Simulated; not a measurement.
SnSe2: results and run times by method

SnSe2 has 3 atoms, and is taken here as neutral and with spin multiplicity 5, which need not be its ground state. A run at the RPA@PBE/def2-TZVP level (146 basis functions) needed 6.5 s, on 4 threads of an Arm Neoverse V1, building on an earlier run.

Neighbour distances: Sn–Se 2.85 Å, Se–Se 2.68 Å. Single points, run with an electronic-structure code. Settings: def2-TZVP (146 functions); unrestricted; no search from other starts; core potential; started from an earlier run. Each one ran with 4 threads of an Arm Neoverse V1.

Method     Energy (hartree)  Correlation energy (hartree)  Wall time  Notes
BLYP-D4    −5017.40434       –                             3.8 s
PBE-D4     −5016.64709       –                             6.5 s
r²SCAN-D4  −5017.41374       –                             11 s
HF         −5013.03149       –                             4.3 s
B3LYP-D4   −5017.50420       –                             8.0 s
PBE0-D4    −5016.79630       –                             7.5 s
PBE-QIDH   −5015.94814       –                             10 s       22 frozen orbitals
MP2        −5013.79244       −0.76095                      4.9 s      22 frozen orbitals
RPA@PBE    −5014.11232       −1.17677                      6.5 s      22 frozen orbitals

No ratio to PBE-D4 is drawn for the higher levels, because of a start from an earlier run.

The RPA@PBE run was launched with:
    dft run in.yaml --threads 4 --pin off --events-out ev --progress --plain --max-ram 3916MiB

Each time is the wall time of a single run on a host shared with other jobs, which makes it rough. The times of the program are those of a development build of December 2026. The results hold for the settings shown, and need not be converged.
